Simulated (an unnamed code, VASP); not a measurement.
# The cost of calculations on MgBr2

The system is a slab of composition MgBr2. A run at the HSE06 level (3 atoms, 6×6×1 k mesh) took 66 s in the unnamed code, on one NVIDIA H100 GPU and 2 threads of an AMD EPYC 7R13 (Zen 3).

Cell: 3 atoms, edges of 3.851, 3.851 and 29.879 Å, angles of 90°, 90° and 120°. Single points with forces, stress and bands on a path, computed with the unnamed code. Settings: no spin polarisation.

| Method | Basis | k mesh | Gap (eV) | Largest force (eV/Å) | Wall time | Hardware | Notes |
| --- | --- | --- | --- | --- | --- | --- | --- |
| PBE | PAW, 420 eV | 12×12×1 | 4.86 | 0.127 | 5.6 s | 2 threads, AMD EPYC 7R13 (Zen 3) | also fields on a grid |
| r²SCAN | PAW, 500 eV | 12×12×1 | 5.76 | 0.000 | 10 s | 2 threads, AMD EPYC 7R13 (Zen 3) |  |
| HF | PAW, 420 eV | 6×6×1 | 11.61 | 0.152 | 47 s | 1 × NVIDIA H100 + 2 threads, AMD EPYC 7R13 (Zen 3) |  |
| HSE06 | PAW, 420 eV | 6×6×1 | 6.07 | 0.025 | 66 s | 1 × NVIDIA H100 + 2 threads, AMD EPYC 7R13 (Zen 3) | also fields on a grid |
| PBE0 | PAW, 420 eV | 6×6×1 | 6.78 | 0.021 | 58 s | 1 × NVIDIA H100 + 2 threads, AMD EPYC 7R13 (Zen 3) | also fields on a grid |

No ratio to PBE is drawn for r²SCAN, HSE06 or PBE0, since the runs differ in hardware or settings.

Another structure of this composition, at the start: 3 atoms, edges of 3.883, 3.883 and 29.879 Å, angles of 90°, 90° and 120°. Relaxations of the atoms and part of the cell, computed with the unnamed code. Settings: a 12×12×1 k mesh; no spin polarisation. Each run used one NVIDIA H100 GPU and 2 threads of an AMD EPYC 7R13 (Zen 3).

| Method | Basis | Gap (eV) | Wall time |
| --- | --- | --- | --- |
| PBEsol | PAW, 420 eV | 4.82 | 31 s |
| r²SCAN | PAW, 500 eV | 5.76 | 38 s |

No ratio is drawn from the two times, since the runs differ in settings.

Cell: 3 atoms, edges of 3.851, 3.851 and 29.879 Å, angles of 90°, 90° and 120°. Single points with forces and stress, computed with VASP 6.6.1. Settings: no spin polarisation. Each one ran with 1 MPI rank on an Intel Xeon.

| Method | Basis | k mesh | Gap (eV) | Largest force (eV/Å) | Notes |
| --- | --- | --- | --- | --- | --- |
| PBE | PAW (Br, Mg), 520 eV | 12×12×1 | 4.85 | 0.112 |  |
| r²SCAN | PAW (Br, Mg), 580 eV | 12×12×1 | 5.74 | 0.030 |  |
| PBE0 | PAW (Br, Mg), 520 eV | 6×6×1 | 6.76 | 0.044 | also fields on a grid |

The starting cell is the same as just above. Relaxation of the atoms and part of the cell, run with the unnamed code. Settings: plane waves to 420 eV with PAW; a 6×6×1 k mesh; no spin polarisation. HSE06 took 2.4 min on one NVIDIA H100 GPU and 2 threads of an AMD EPYC 7R13 (Zen 3). Result: gap 6.08 eV.

Each step of the PBE0 (VASP) run was launched with `mpirun -np 1 vasp_std > vasp.out`.

Each time is the wall time of a single run on a host shared with other jobs, which makes it rough. Other jobs may have used the GPU too. The times of the unnamed code are those of a development build of December 2026. Gaps lie between the cell's highest filled and lowest empty level on the k mesh. The results hold for the settings shown, and need not be converged.
